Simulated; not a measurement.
# How long does CCSD(T) take for CH3AlBFO?

CH3AlBFO has 8 atoms, and is taken here as neutral and with spin multiplicity 1. A run at the CCSD(T)/def2-SVP level (89 basis functions) took 7.2 s, on 1 thread of an Intel Xeon Platinum 8259CL (Cascade Lake).

Neighbour distances include: Al–O 1.78 Å, Al–C 1.96 Å, Al–B 2.25 Å, B–F 1.33 Å. Single points, computed with an electronic-structure code. Each one ran with 1 thread of an Intel Xeon Platinum 8259CL (Cascade Lake).

| Method | Basis | Energy (hartree) | Correlation energy (hartree) | Wall time | Notes |
| --- | --- | --- | --- | --- | --- |
| MP2 | def2-TZVPP (208 functions) | −481.59314 | −0.81640 | 7.5 s | 9 frozen orbitals |
| CCSD(T) | def2-SVP (89 functions) | −481.08824 | −0.68745 | 7.2 s | 9 frozen orbitals |

No cost ratio is given, since the runs differ in settings.

Another geometry was used too. Neighbour distances include: Al–O 1.74 Å, Al–C 2.01 Å, Al–B 2.23 Å, B–F 1.32 Å. Single point, computed with an electronic-structure code. Settings: def2-SVP (89 functions); no search from other starts. r²SCAN-D4 took 2.4 s on 1 thread of an Intel Xeon Platinum 8259CL (Cascade Lake). Result: energy −481.99213 hartree, HOMO–LUMO gap 4.99 eV.

The CCSD(T)/def2-SVP run was launched with `dft run input.yaml --threads 1 --pin off --max-ram 2610MiB --events-out events.jsonl --progress --plain --runs-dir runs`.

Each time is the wall time of a single run on a host shared with other jobs, which makes it rough. The program was a development build of December 2026, and later builds may differ in speed. Unless noted, its times include a search for a lower state from other starts. The results hold for the settings shown, and need not be converged.
